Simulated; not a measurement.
# What PBE and CCSD(T) cost for Sn2N2H6

Sn2N2H6 has 10 atoms, and is taken here as neutral and with spin multiplicity 1. A run at the CCSD(T)/def2-SVP level (110 basis functions) needed 14 s, on 4 threads of an Arm Neoverse V1, building on an earlier run. Every run below took under a minute.

Neighbour distances: Sn–Sn 3.09 Å, Sn–N 2.07 Å, Sn–H 1.72 to 1.73 Å, N–H 1.02 Å. Single points, computed with an electronic-structure code. Settings: no search from other starts; core potential; started from an earlier run. Hardware for each run: 4 threads of an Arm Neoverse V1.

| Method | Basis | Energy (hartree) | Correlation energy (hartree) | HOMO–LUMO gap (eV) | Wall time | Notes |
| --- | --- | --- | --- | --- | --- | --- |
| LDA | def2-TZVP (198 functions) | −540.12647 | – | 3.22 | 1.2 s |  |
| PBE-D4 | def2-TZVP (198 functions) | −541.59264 | – | 3.31 | 2.0 s |  |
| r²SCAN-D4 | def2-TZVP (198 functions) | −541.83120 | – | 3.87 | 4.4 s |  |
| HSE06-D4 | def2-TZVP (198 functions) | −541.60629 | – | 4.64 | 3.4 s |  |
| LC-ωPBE | def2-TZVP (198 functions) | −541.73389 | – | 10.15 | 2.8 s |  |
| r²SCAN0-D4 | def2-TZVP (198 functions) | −541.75634 | – | 5.77 | 5.5 s |  |
| PBE-QIDH | def2-TZVP (198 functions) | −541.19719 | – | – | 6.0 s | 10 frozen orbitals |
| MP2 | def2-TZVP (198 functions) | −540.16820 | −1.06528 | – | 3.1 s | 10 frozen orbitals |
| RPA@PBE | def2-TZVP (198 functions) | −540.62118 | −1.59029 | – | 6.0 s | 10 frozen orbitals |
| CCSD(T) | def2-SVP (110 functions) | −539.57219 | −0.63265 | – | 14 s | 10 frozen orbitals |

No ratio to PBE-D4/def2-TZVP is drawn for the higher levels, because of different settings or a start from an earlier run.

The CCSD(T)/def2-SVP run was launched with `dft run in.yaml --threads 4 --pin off --events-out ev --progress --plain --max-ram 3916MiB`.

Each time is the wall time of a single run on a shared host, where other jobs can slow it. The times of the program are those of a development build of December 2026. Results belong to these settings; their convergence is not shown here.
